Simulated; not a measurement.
Timings for CH2FNTe: r²SCAN, CCSD(T) and more

CH2FNTe (SMILES N=C(F)[TeH]) has 6 atoms, and is taken here as neutral and with spin multiplicity 1. A run at the CCSD(T)/def2-TZVP level (155 basis functions) finished in 1.7 min, on 1 thread of an Arm Neoverse V1. Every run below took under five minutes.

Neighbour distances include: C–Te 2.14 Å, C–F 1.35 Å, C–N 1.25 Å, Te–H 1.67 Å. Single points, computed with an electronic-structure code. Settings: core potential. Each run used 1 thread of an Arm Neoverse V1.

Method   Basis                       Energy (hartree)  Correlation energy (hartree)  HOMO–LUMO gap (eV)  Dipole (D)  Wall time  Notes
PBE0     def2-TZVPD (191 functions)  −461.78914        –                             5.49                0.57        11 s       also forces
CCSD(T)  def2-TZVP (155 functions)   −461.05544        −1.08801                      –                   –           1.7 min    7 frozen orbitals

No ratio is drawn from the two times, since the runs differ in settings.

Another geometry was used too. Neighbour distances include: C–Te 2.09 Å, C–F 1.37 Å, C–N 1.24 Å, Te–H 1.63 Å. Single point, computed with an electronic-structure code. Settings: def2-SVP (78 functions); no search from other starts; core potential. r²SCAN-D4 took 2.4 s on 1 thread of an Arm Neoverse V1. Result: energy −461.74654 hartree.

The CCSD(T)/def2-TZVP run was launched with:
    dft run input.yaml --threads 1 --pin off --max-ram 2610MiB --events-out events.jsonl --progress --plain --runs-dir runs

Times are wall-clock times, each measured once on a host shared with other jobs, which makes it rough. The program was a development build of December 2026, and later builds may differ in speed. Unless noted, its times include a search for a lower state from other starts. Results belong to these settings; their convergence is not shown here.
